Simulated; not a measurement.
# Timings for GeNHTeF: HF and r²SCAN

GeNHTeF (SMILES [F][Ge]1[NH][Te]1) has 5 atoms, and is taken here as neutral and with spin multiplicity 2. A run at the r²SCAN-D4/def2-SVP level (91 basis functions) took 3.6 s, on 2 threads of an Arm Neoverse V1. Every run below took under ten seconds.

Neighbour distances include: Ge–Te 2.80 Å, N–Te 2.00 Å, Ge–F 1.85 Å, Ge–N 1.89 Å. Single points, computed with an electronic-structure code. Settings: unrestricted. Each one ran with 2 threads of an Arm Neoverse V1.
- r²SCAN-D4 (def2-SVP, 91 functions; no search from other starts; core potential): 3.6 s; energy −2499.88597 hartree
- HF (STO-3G, 56 functions): 2.0 s; energy −8751.22313 hartree

No cost ratio is given, since the runs differ in settings.

The r²SCAN-D4/def2-SVP run was launched with `dft run input.yaml --threads 2 --pin off --max-ram 4350MiB --events-out events.jsonl --progress --plain --runs-dir runs`.

Times are wall-clock times, each measured once on a shared host, where other jobs can slow it. The times of the program are those of a development build of December 2026. Unless noted, its times include a search for a lower state from other starts. Results belong to these settings; their convergence is not shown here.
